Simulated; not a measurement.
VSi127C128: results and run times by method

The system is a supercell of composition VSi127C128. A run at the HSE06 level (256 atoms, 1×1×1 shifted k mesh) finished in 11 min, on one NVIDIA GB300 GPU and 8 threads of an Arm Neoverse V2.

Cell: 256 atoms, edges of 12.312, 10.663 and 20.152 Å, angles of 90°, 10.33 Å³ per atom. Single point with forces, populations and analysis of states, computed with an electronic-structure code. Settings: plane waves to 420 eV with PAW; a 1×1×1 shifted k mesh; spin-polarised; symmetry off. HSE06 took 11 min on one NVIDIA GB300 GPU and 8 threads of an Arm Neoverse V2. Result: largest force 0.251 eV/Å.

At one k point in this cell, the results of HSE06 may be off.

Starting cell: 256 atoms, edges of 12.312, 10.663 and 20.152 Å, angles of 90°, 10.33 Å³ per atom. Its atoms' positions may differ from those above. Relaxation of the atoms, computed with an electronic-structure code. Further output: populations. Settings: plane waves to 420 eV with PAW; a 1×1×1 shifted k mesh; spin-polarised; symmetry off. PBEsol took 23 s on one NVIDIA GB200 GPU and 8 threads of an Arm Neoverse V2. Result: gap 0.02 eV, net moment 1.00 μB.

The HSE06 run was launched with:
    dft run in.yaml --threads 8 --pin off --max-ram 118750MiB --runs-dir r --events-out ev --progress --plain --backend cuda --devices 0,

Times are wall-clock times, each measured once on a host shared with other jobs, which makes it rough. Other jobs may have used the GPU too. The times of the program are those of a development build of December 2026. With spin, its times can include a search for a lower state. Gaps lie between the cell's highest filled and lowest empty level on the k mesh. The results hold for the settings shown, and need not be converged.
